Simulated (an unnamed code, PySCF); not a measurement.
# C4H6F2O2: results and run times by method

C4H6F2O2 (SMILES CC(=O)OCC(F)F) has 14 atoms, and is taken here as neutral and with spin multiplicity 1. A run at the CCSD(T)/def2-SVP level (142 basis functions) finished in 35 s in the unnamed code, on 4 threads of an Arm Neoverse V2.

Neighbour distances: C–F 1.36 Å, C–O 1.21 to 1.42 Å, C–C 1.50 to 1.52 Å, C–H 1.10 Å. Single points, computed with the unnamed code. Each run used 4 threads of an Arm Neoverse V2.
- MP2 (def2-TZVPP, 332 functions; 8 frozen orbitals): 7.2 s; energy −505.41470 hartree, correlation energy −1.61474 hartree
- CCSD(T) (def2-SVP, 142 functions; 8 frozen orbitals): 35 s; energy −504.54346 hartree, correlation energy −1.34970 hartree

No cost ratio is given, since the runs differ in settings.

Another geometry was used too. Neighbour distances: C–F 1.35 Å, C–O 1.20 to 1.41 Å, C–C 1.51 to 1.53 Å, C–H 1.09 to 1.10 Å. NMR calculation, run with PySCF 2.14.0 (with in-house routines). Settings: pcSseg-1 (166 functions); density fitting; continuum solvent, water; PBE0. Result: mean C shielding 87.7 ppm, mean H shielding 27.80 ppm, HOMO–LUMO gap 8.45 eV.

Another geometry was used too. Neighbour distances: C–F 1.35 Å, C–O 1.20 to 1.42 Å, C–C 1.50 to 1.53 Å, C–H 1.09 to 1.10 Å. Single point, run with the unnamed code. Settings: def2-SVP (142 functions); no search from other starts. r²SCAN-D4 took 1.6 s on 4 threads of an Arm Neoverse V2. Result: energy −505.54986 hartree.

The CCSD(T)/def2-SVP run was launched with `dft run input.yaml --threads 4 --pin off --max-ram 7830MiB --events-out events.jsonl --progress --plain --runs-dir runs`.

Times are wall-clock times, each measured once on a shared host, where other jobs can slow it. The times of the unnamed code are those of a development build of December 2026. Unless noted, its times include a search for a lower state from other starts. The results hold for the settings shown, and need not be converged.
